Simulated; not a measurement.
Timings for ClF5: PBE and r²SCAN

The system is a crystal of composition ClF5. A run at the r²SCAN level (6 atoms, 6×6×4 k mesh) needed 11 s, on 1 thread of an Arm Neoverse V2. Every run below took under five minutes.

Cell: 6 atoms, space group P6/mmm, edges of 4.976, 4.976 and 3.996 Å, angles of 90°, 90° and 120°, 14.28 Å³ per atom. Single points with forces and stress, computed with an electronic-structure code. Settings: a 6×6×4 k mesh; no spin polarisation.

Method  Basis        Gap (eV)  Pressure (GPa)  Wall time  Hardware
PBE     PAW, 420 eV  none      −5.2            6.3 s      1 thread, Intel Xeon at 2.7 GHz
r²SCAN  PAW, 500 eV  none      −8.8            11 s       1 thread, Arm Neoverse V2

No cost ratio is given, since the runs differ in hardware and settings.

The starting cell is the same as above. Relaxation of cell and atoms, run with an electronic-structure code. Further output: populations. Settings: plane waves to 500 eV with PAW; a 6×6×4 k mesh; spin-polarised. r²SCAN took 3.7 min on 1 thread of an Arm Neoverse V2. Result: relaxed volume 12.36 Å³/atom, no gap, net moment 6.00 μB.

The r²SCAN (single point) run was launched with:
    dft run input.yaml --threads 1 --pin off --max-ram 3072MiB --backend cpu --events-out ev --progress --plain --runs-dir out

Times are wall-clock times, each measured once on a shared host, where other jobs can slow it. The times of the program are those of a development build of December 2026. Some runs may not have reached the lowest state. Results belong to these settings; their convergence is not shown here.
